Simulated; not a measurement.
CuAl4 at 6 levels of theory: results, times and hardware

CuAl4 has 5 atoms, and is taken here with a charge of +1 and with spin multiplicity 5, which need not be its ground state. A run at the HSE06-D4/def2-TZVP level (193 basis functions) finished in 9.0 s, on 4 threads of an Arm Neoverse V1, building on an earlier run.

Neighbour distances: Cu–Al 2.40 to 2.44 Å, Al–Al 2.57 to 2.94 Å. Single points, run with an electronic-structure code. Settings: unrestricted; no search from other starts. Each one ran with 4 threads of an Arm Neoverse V1.

Method     Basis                      Energy (hartree)  Wall time  Notes
PBE-D4     def2-TZVP (193 functions)  −2609.24459       3.9 s      started from an earlier run
r²SCAN-D4  def2-TZVP (193 functions)  −2609.88506       13 s       started from an earlier run
HF         STO-3G (54 functions)      −2576.38232       1.1 s
HSE06-D4   def2-TZVP (193 functions)  −2609.28204       9.0 s      started from an earlier run
PBE0-D4    def2-TZVP (193 functions)  −2609.30727       9.5 s      started from an earlier run
ωB97M-V    def2-TZVP (193 functions)  −2609.82440       25 s       started from an earlier run

No ratio to PBE-D4/def2-TZVP is drawn for the higher levels, because of a start from an earlier run. ⟨S²⟩ of the unrestricted determinant reaches 6.74, against 6.00 for a pure spin state.

The HSE06-D4/def2-TZVP run was launched with:
    dft run in.yaml --threads 4 --pin off --events-out ev --progress --plain --max-ram 4787MiB

Each time is the wall time of a single run on a host shared with other jobs, which makes it rough. The program was a development build of December 2026, and later builds may differ in speed. The results hold for the settings shown, and need not be converged.
